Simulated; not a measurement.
# CH5BN: results and run times by method

CH5BN (SMILES C[BH-]=N) has 8 atoms, and is taken here with a charge of −1 and with spin multiplicity 3, which need not be its ground state. A run at the PBE0/def2-TZVPD level (156 basis functions) needed 56 s, on 2 threads of an AMD EPYC (Zen 3). Every run below took under a minute.

Neighbour distances include: B–N 1.37 Å, B–C 1.63 Å, N–H 1.03 Å, C–H 1.11 Å. Single point, run with an electronic-structure code. Settings: def2-TZVPD (156 functions); unrestricted. PBE0 took 56 s on 2 threads of an AMD EPYC (Zen 3). Result: energy −120.50536 hartree.

Another geometry was used too. Neighbour distances include: B–N 1.35 Å, B–C 1.65 Å, N–H 1.03 Å, C–H 1.10 Å. Single point, run with an electronic-structure code. Settings: def2-SVPD (100 functions); unrestricted; no search from other starts. r²SCAN-D4 took 7.8 s on 2 threads of an AMD EPYC (Zen 3). Result: energy −120.43982 hartree.

The PBE0/def2-TZVPD run was launched with `dft run input.yaml --threads 2 --pin off --max-ram 4350MiB --events-out events.jsonl --progress --plain --runs-dir runs`.

Each time is the wall time of a single run on a host shared with other jobs, which makes it rough. The times of the program are those of a development build of December 2026. Unless noted, its times include a search for a lower state from other starts. Results belong to these settings; their convergence is not shown here.
